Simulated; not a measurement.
How long does CCSD(T) take for Si2PH6?

Si2PH6 (SMILES [SiH3][SiH2][PH]) has 9 atoms, and is taken here as neutral and with spin multiplicity 2. A run at the CCSD(T)/def2-SVP level (84 basis functions) needed 6.9 s, on 2 threads of an Arm Neoverse V1.

Neighbour distances: Si–P 2.26 Å, Si–Si 2.35 Å, P–H 1.43 Å, Si–H 1.49 to 1.50 Å. Single points, computed with an electronic-structure code. Settings: unrestricted. Each one ran with 2 threads of an Arm Neoverse V1.

Method   Basis                       Energy (hartree)  Correlation energy (hartree)  Dipole (D)  Wall time  Notes
PBE0     def2-TZVPD (183 functions)  −923.55526        –                             0.64        9.0 s      also forces
MP2      def2-TZVPP (210 functions)  −922.48904        −0.38357                      –           5.4 s      15 frozen orbitals
CCSD(T)  def2-SVP (84 functions)     −922.15796        −0.37673                      –           6.9 s      15 frozen orbitals

No ratio to PBE0/def2-TZVPD is drawn for MP2/def2-TZVPP or CCSD(T)/def2-SVP, since the runs differ in settings.

Another geometry was used too. Neighbour distances: Si–P 2.21 Å, Si–Si 2.33 Å, P–H 1.39 Å, Si–H 1.46 to 1.47 Å. Single point, computed with an electronic-structure code. Settings: def2-SVP (84 functions); unrestricted; no search from other starts. r²SCAN-D4 took 2.7 s on 2 threads of an Arm Neoverse V1. Result: energy −923.53019 hartree.

The CCSD(T)/def2-SVP run was launched with:
    dft run input.yaml --threads 2 --pin off --max-ram 4350MiB --events-out events.jsonl --progress --plain --runs-dir runs

Times are wall-clock times, each measured once on a shared host, where other jobs can slow it. The times of the program are those of a development build of December 2026. Unless noted, its times include a search for a lower state from other starts. The results hold for the settings shown, and need not be converged.
